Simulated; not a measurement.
# The cost of calculations on CH7BSiZn

CH7BSiZn has 11 atoms, and is taken here as neutral and with spin multiplicity 1. A run at the r²SCAN-D4/def2-SVP level (112 basis functions) took 6.9 s, on 2 threads of an AMD EPYC (Zen 3).

Neighbour distances include: Zn–Si 2.45 Å, B–Si 1.99 Å, B–C 1.64 Å, Si–H 1.49 to 1.50 Å. Single points, computed with an electronic-structure code. Each one ran with 2 threads of an AMD EPYC (Zen 3).

| Method | Basis | Energy (hartree) | Wall time | Notes |
| --- | --- | --- | --- | --- |
| r²SCAN-D4 | def2-SVP (112 functions) | −2135.50190 | 6.9 s | no search from other starts |
| HF | STO-3G (44 functions) | −2108.66281 | 10 s |  |

No cost ratio is given, since the runs differ in settings.

The r²SCAN-D4/def2-SVP run was launched with `dft run input.yaml --threads 2 --pin off --max-ram 4350MiB --events-out events.jsonl --progress --plain --runs-dir runs`.

Times are wall-clock times, each measured once on a shared host, where other jobs can slow it. The times of the program are those of a development build of December 2026. Unless noted, its times include a search for a lower state from other starts. Results belong to these settings; their convergence is not shown here.
